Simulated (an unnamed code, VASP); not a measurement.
# Timings for NaIrO2: PBE and r²SCAN

The system is a crystal of composition NaIrO2. A run at the r²SCAN level (4 atoms, 10×10×10 k mesh) finished in 7.6 min in VASP, with 1 MPI rank on an AMD EPYC 7R13 (Zen 3).

Starting cell: 4 atoms, space group R-3m, edges of 5.859 Å, angles of 31.3°, 12.07 Å³ per atom. Relaxation of cell and atoms, run with the unnamed code. Settings: plane waves to 420 eV with PAW; a 6×6×6 k mesh; no spin polarisation; PBE. Result: relaxed volume 11.54 Å³/atom, gap 1.44 eV.

Another cell: 4 atoms, space group R-3m, edges of 3.163, 3.163 and 5.593 Å, angles of 106.4°, 90° and 120°, 11.45 Å³ per atom. Single point with forces, stress and fields on a grid, computed with VASP 6.6.1. Settings: plane waves to 660 eV with PAW (Ir, Na_pv, O); a 10×10×10 k mesh; no spin polarisation. r²SCAN took 7.6 min with 1 MPI rank on an AMD EPYC 7R13 (Zen 3). Result: gap 1.91 eV, pressure −4.1 GPa, largest force 0.573 eV/Å.

The forces show that the atoms are well away from equilibrium. The time of r²SCAN includes a first step with PBE, which took 1.7 min. A busy host probably lengthened the run of r²SCAN.

Each step of the r²SCAN run was launched with `mpirun -np 1 vasp_std > vasp.out`.

Each time is the wall time of a single run on a shared host, where other jobs can slow it. Gaps are read on the k mesh, which can miss the band edges. Results belong to these settings; their convergence is not shown here.
